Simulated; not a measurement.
# Na4Ti2Si3O12: results and run times by method

The system is a periodic cell of composition Na4Ti2Si3O12. A run at the r²SCAN level (42 atoms, 3×3×3 k mesh) needed 2.4 min, on 1 thread of an Arm Neoverse V2. Every run below took under five minutes.

Cell: 42 atoms, space group R-3c, edges of 8.950 Å, angles of 60.4°, 12.17 Å³ per atom. Single points with forces, stress, populations and field gradients, computed with an electronic-structure code. Settings: a 3×3×3 k mesh; no spin polarisation. Hardware for each run: 1 thread of an Arm Neoverse V2.

| Method | Basis | Gap (eV) | Pressure (GPa) | Largest force (eV/Å) | Wall time | Notes |
| --- | --- | --- | --- | --- | --- | --- |
| PBE | PAW, 420 eV | 2.91 | 0.1 | 0.160 | 75 s |  |
| r²SCAN | PAW, 500 eV | 3.29 | −4.6 | 0.268 | 2.4 min | also fields on a grid |

No cost ratio is given, since the runs differ in settings.

The r²SCAN run was launched with `dft run input.yaml --threads 1 --pin off --max-ram 2560MiB --backend cpu --events-out ev --progress --plain --runs-dir out`.

Each time is the wall time of a single run on a shared host, where other jobs can slow it. The times of the program are those of a development build of December 2026. Gaps are read on the k mesh, which can miss the band edges. Results belong to these settings; their convergence is not shown here.
